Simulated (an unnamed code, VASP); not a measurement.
# Ta3Ge: PBE and r²SCAN

The system is a crystal of composition Ta3Ge. A relaxation of cell and atoms at the r²SCAN level (4 atoms, 6×6×6 k mesh) finished in 26 s in the unnamed code, on 1 thread of an Intel Xeon Platinum 8175M (Skylake).

Starting cell: 4 atoms, space group Fm-3m, edges of 4.421 Å, angles of 60°, 15.27 Å³ per atom. Relaxation of cell and atoms, computed with the unnamed code. Settings: plane waves to 500 eV with PAW; a 6×6×6 k mesh; no spin polarisation. r²SCAN took 26 s on 1 thread of an Intel Xeon Platinum 8175M (Skylake). Result: relaxed volume 17.03 Å³/atom, no gap.

Starting cell: 4 atoms, space group Fm-3m, edges of 4.549 Å, angles of 60°, 16.64 Å³ per atom. Relaxation of cell and atoms, run with VASP 6.6.1. Settings: plane waves to 500 eV with PAW (Ge_d, Ta_pv); a 6×6×6 k mesh; no spin polarisation. PBE result: relaxed volume 17.41 Å³/atom, no gap.

The r²SCAN run was launched with `dft run input.yaml --threads 1 --pin off --max-ram 2560MiB --backend cpu --events-out ev --progress --plain --runs-dir out`.

Times are wall-clock times, each measured once on a shared host, where other jobs can slow it. The unnamed code was a development build of December 2026, and later builds may differ in speed. The results hold for the settings shown, and need not be converged.
